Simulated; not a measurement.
How long does r²SCAN take for C6H3ClN2?

C6H3ClN2 (SMILES C#Cc1cnncc1Cl) has 12 atoms, and is taken here as neutral and with spin multiplicity 1. A run at the r²SCAN-D4/def2-SVP level (145 basis functions) needed 2.3 s, on 4 threads of an Arm Neoverse V1.

Neighbour distances include: C–Cl 1.72 Å, N–N 1.30 Å, C–N 1.31 to 1.32 Å, C–C 1.20 to 1.41 Å. Single points, run with an electronic-structure code. Each one ran with 4 threads of an Arm Neoverse V1.

Method     Basis                     Energy (hartree)  Wall time  Notes
r²SCAN-D4  def2-SVP (145 functions)  −799.41103        2.3 s      no search from other starts
HF         STO-3G (52 functions)     −788.07608        0.24 s

No ratio is drawn from the two times, since the runs differ in settings.

The r²SCAN-D4/def2-SVP run was launched with:
    dft run input.yaml --threads 4 --pin off --max-ram 7830MiB --events-out events.jsonl --progress --plain --runs-dir runs

Times are wall-clock times, each measured once on a host shared with other jobs, which makes it rough. The program was a development build of December 2026, and later builds may differ in speed. Unless noted, its times include a search for a lower state from other starts. The results hold for the settings shown, and need not be converged.
